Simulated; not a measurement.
# C2H9GaO2: results and run times by method

C2H9GaO2 has 14 atoms, and is taken here with a charge of +1 and with spin multiplicity 2. A run at the r²SCAN50-D4/ANO-RCC-VTZP level (289 basis functions) needed 3.0 min, on 4 threads of an AMD EPYC 9R45 (Zen 5). Every run below took under five minutes.

Neighbour distances: Ga–O 1.86 to 2.20 Å, Ga–C 1.96 to 1.97 Å, O–H 0.96 to 0.98 Å, C–H 1.09 Å. Single point, computed with an electronic-structure code. Settings: 6-31G* (106 functions); unrestricted. CCSD (13 frozen orbitals) took 85 s on 4 threads of an AMD EPYC 9R45 (Zen 5). Result: energy −2154.27535 hartree, correlation energy −0.90515 hartree.

Another geometry was used too. Neighbour distances: Ga–O 2.33 Å, Ga–C 2.45 to 2.47 Å, O–H 1.20 Å. No bond of normal length joins its 9 pieces, which come within 1.23 Å. The geometry need not be a minimum. Single point, computed with an electronic-structure code. Settings: ANO-RCC-VTZP (289 functions); unrestricted. r²SCAN50-D4 took 3.0 min on 4 threads of an AMD EPYC 9R45 (Zen 5). Result: energy −2175.20454 hartree.

⟨S²⟩ of the unrestricted determinant reaches 1.19, against 0.75 for a pure spin state.

The r²SCAN50-D4/ANO-RCC-VTZP run was launched with `dft run in.yaml --threads 4 --pin off --events-out ev --progress --plain --max-ram 11315MiB`.

Each time is the wall time of a single run on a shared host, where other jobs can slow it. The times of the program are those of a development build of December 2026. Unless noted, its times include a search for a lower state from other starts. Results belong to these settings; their convergence is not shown here.
